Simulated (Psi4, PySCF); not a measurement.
# The cost of calculations on C2H4N

C2H4N (SMILES [CH2]C=N) has 7 atoms, and is taken here as neutral and with spin multiplicity 4, which need not be its ground state. A run at the CCSD/aug-cc-pVDZ level (105 basis functions) finished in 86 s in Psi4, on 1 thread of an AMD EPYC 9R45 (Zen 5).

Neighbour distances: C–N 1.30 Å, C–C 1.38 Å, N–H 1.02 Å, C–H 1.07 to 1.10 Å. Single point, computed with Psi4 1.11. Settings: aug-cc-pVDZ (105 functions); unrestricted. CCSD (3 frozen orbitals) took 86 s on 1 thread of an AMD EPYC 9R45 (Zen 5). Result: energy −132.72631 hartree, correlation energy −0.42977 hartree.

The geometry is the same as above. Single point, computed with PySCF 2.14.0. Settings: ANO-RCC-VTZP (146 functions); unrestricted; sfX2C; SVWN5. Result: energy −132.01415 hartree, dipole 1.64 D.

The CCSD/aug-cc-pVDZ run was launched with `python c2h4n_ase.py`.

Times are wall-clock times, each measured once on a host shared with other jobs, which makes it rough. The results hold for the settings shown, and need not be converged.
